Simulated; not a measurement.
# The cost of calculations on CH6Cl2O2Si2

CH6Cl2O2Si2 (SMILES O[SiH](Cl)C[SiH](O)Cl) has 13 atoms, and is taken here as neutral and with spin multiplicity 1. A run at the CCSD(T)/def2-TZVPP level (345 basis functions) finished in 14 s, on one NVIDIA H100 GPU and 2 threads of an AMD EPYC 7R13 (Zen 3). Every run below took under a minute.

Neighbour distances include: Si–Cl 2.06 Å, Si–O 1.63 to 1.65 Å, Si–C 1.84 to 1.87 Å, Si–H 1.48 Å. Single points, run with an electronic-structure code. Each run used one NVIDIA H100 GPU and 2 threads of an AMD EPYC 7R13 (Zen 3).

| Method | Basis | Energy (hartree) | Correlation energy (hartree) | HOMO–LUMO gap (eV) | Dipole (D) | Wall time | Notes |
| --- | --- | --- | --- | --- | --- | --- | --- |
| PBE-D4 | def2-TZVPP (345 functions) | −1691.04250 | – | 6.21 | 3.55 | 4.8 s | also forces |
| r²SCAN-D4 | def2-TZVPP (345 functions) | −1691.72409 | – | 7.05 | 3.64 | 4.2 s | also forces |
| PBE0-D4 | def2-TZVPP (345 functions) | −1691.18289 | – | 8.44 | – | 4.9 s |  |
| ωB97M-V | def2-TZVPP (345 functions) | −1691.78129 | – | 12.20 | 3.69 | 9.0 s | also forces |
| ωB97X-V | def2-TZVPP (345 functions) | −1691.63862 | – | 12.77 | – | 6.0 s |  |
| B2PLYP | def2-TZVPP (345 functions) | −1691.29400 | – | – | – | 6.5 s | 23 frozen orbitals |
| MP2 | def2-QZVPP (631 functions) | −1689.76729 | −1.37955 | – | – | 7.5 s | 23 frozen orbitals |
| CCSD(T) | def2-TZVPP (345 functions) | −1689.71913 | −1.38436 | – | – | 14 s | 23 frozen orbitals |

No ratio to PBE-D4/def2-TZVPP is drawn for the higher levels, because of different settings or a GPU on a shared host.

The CCSD(T)/def2-TZVPP run was launched with `dft run in.yaml --threads 2 --pin off --events-out ev --progress --plain --max-ram 32768MiB --backend cuda --devices 0, --max-vram 18GiB`.

Times are wall-clock times, each measured once on a shared host, where other jobs can slow it. Other jobs may have used the GPU too. The program was a development build of December 2026, and later builds may differ in speed. Unless noted, its times include a search for a lower state from other starts. Results belong to these settings; their convergence is not shown here.
